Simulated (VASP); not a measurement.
# Mg5O at 2 levels of theory: results, times and hardware

The system is a crystal of composition Mg5O. A run at the r²SCAN level (6 atoms, 12×12×4 k mesh) took 8.3 min in VASP, with 1 MPI rank on an Intel Xeon. Every run below took under ten minutes.

Cell: 6 atoms, space group P3m1, edges of 3.240, 3.240 and 13.213 Å, angles of 90°, 90° and 120°, 20.02 Å³ per atom. Single points with forces and stress, computed with VASP 6.6.1. Settings: a 12×12×4 k mesh; no spin polarisation.

| Method | Basis | Gap (eV) | Pressure (GPa) | Largest force (eV/Å) | Wall time | Hardware |
| --- | --- | --- | --- | --- | --- | --- |
| PBE | PAW (Mg, O), 520 eV | none | −0.2 | 0.018 | 64 s | 1 MPI rank, Intel Xeon 6975P-C (Granite Rapids) |
| r²SCAN | PAW (Mg, O), 660 eV | none | −1.5 | 0.154 | 8.3 min | 1 MPI rank, Intel Xeon |

No ratio is drawn from the two times, since the runs differ in hardware and settings. The time of r²SCAN includes a first step with PBE, which took 2.3 min.

Each step of the r²SCAN run was launched with `mpirun -np 1 vasp_std > vasp.out`.

Each time is the wall time of a single run on a host shared with other jobs, which makes it rough. The results hold for the settings shown, and need not be converged.
